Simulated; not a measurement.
# Timings for KMg3AlSi3O10F2: PBE and r²SCAN

The system is a periodic cell of composition KMg3AlSi3O10F2. A run at the r²SCAN level (20 atoms, 5×5×3 k mesh) finished in 1.7 min, on 1 thread of an Intel Xeon 6975P-C (Granite Rapids).

Cell: 20 atoms, space group P1, edges of 5.295, 5.295 and 10.157 Å, angles of 80°, 85.2° and 60°, 12.15 Å³ per atom. Single points with forces, stress, populations and field gradients, computed with an electronic-structure code. Settings: a 5×5×3 k mesh; no spin polarisation. Each one ran with 1 thread of an Intel Xeon 6975P-C (Granite Rapids).

| Method | Basis | Gap (eV) | Pressure (GPa) | Largest force (eV/Å) | Wall time | Notes |
| --- | --- | --- | --- | --- | --- | --- |
| PBE | PAW, 420 eV | 4.68 | 5.0 | 0.380 | 54 s |  |
| r²SCAN | PAW, 500 eV | 5.32 | 0.1 | 0.080 | 1.7 min | also fields on a grid |

No cost ratio is given, since the runs differ in settings.

The r²SCAN run was launched with `dft run input.yaml --threads 1 --pin off --max-ram 2560MiB --backend cpu --events-out ev --progress --plain --runs-dir out`.

Each time is the wall time of a single run on a shared host, where other jobs can slow it. The times of the program are those of a development build of December 2026. Gaps are read on the k mesh, which can miss the band edges. The results hold for the settings shown, and need not be converged.
